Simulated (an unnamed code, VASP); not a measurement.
The cost of calculations on Cs3RbSe2

The system is a crystal of composition Cs3RbSe2. A relaxation of cell and atoms at the r²SCAN+rVV10 level (6 atoms, 6×6×2 k mesh) needed 1.8 h in VASP, with 1 MPI rank on an Intel Xeon.

Starting cell: 6 atoms, space group P4/mmm, edges of 4.809, 4.809 and 12.154 Å, angles of 90°, 46.85 Å³ per atom. Relaxation of cell and atoms, computed with VASP 6.6.1. Settings: plane waves to 550 eV with PAW (Cs_sv, Rb_sv, Se); a 6×6×2 k mesh; no spin polarisation. r²SCAN+rVV10 took 1.8 h with 1 MPI rank on an Intel Xeon. Result: relaxed volume 46.94 Å³/atom, no gap.

The time of r²SCAN+rVV10 includes a first relaxation with PBE, which took 18 min.

Starting cell: 6 atoms, space group P4/mmm, edges of 4.464, 4.464 and 13.682 Å, angles of 90°, 45.44 Å³ per atom. Relaxation of cell and atoms, run with the unnamed code. Further output: fields on a grid. Settings: plane waves to 420 eV with PAW; a 6×6×2 k mesh; no spin polarisation; PBEsol. Result: relaxed volume 46.85 Å³/atom, no gap.

Each step of the r²SCAN+rVV10 run was launched with:
    mpirun -np 1 vasp_std > vasp.out

Times are wall-clock times, each measured once on a shared host, where other jobs can slow it. The results hold for the settings shown, and need not be converged.
